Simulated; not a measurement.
# Timings for C2H8OSi2: PBE0 and B3LYP

C2H8OSi2 has 13 atoms, and is taken here as neutral and with spin multiplicity 1. A geometry optimisation at the B3LYP-D4/def2-SVP level (118 basis functions) needed 1.9 min, on 2 threads of an Arm Neoverse N1. Every run below took under five minutes.

Neighbour distances at the start include: Si–O 1.64 Å, Si–C 1.77 Å, C–O 1.37 Å, Si–H 1.51 to 1.54 Å. Geometry optimisations, computed with an electronic-structure code.
- B3LYP-D4 (def2-SVP, 118 functions): 1.9 min on 2 threads of an Arm Neoverse N1; energy −734.96684 hartree, dipole 2.43 D
- PBE0 (STO-3G, 41 functions): 1.9 min on 1 thread of an Intel Xeon at 2.5 GHz (Skylake/Cascade Lake); energy −726.04891 hartree, dipole 0.65 D

No ratio is drawn from the two times, since the runs differ in hardware and settings.

The B3LYP-D4/def2-SVP run was launched with `dft run input.yaml --threads 2 --pin off --max-ram 3072MiB --backend cpu --events-out ev --progress --plain --runs-dir out`.

Times are wall-clock times, each measured once on a shared host, where other jobs can slow it. The times of the program are those of a development build of December 2026. Unless noted, its times include a search for a lower state from other starts. The results hold for the settings shown, and need not be converged.
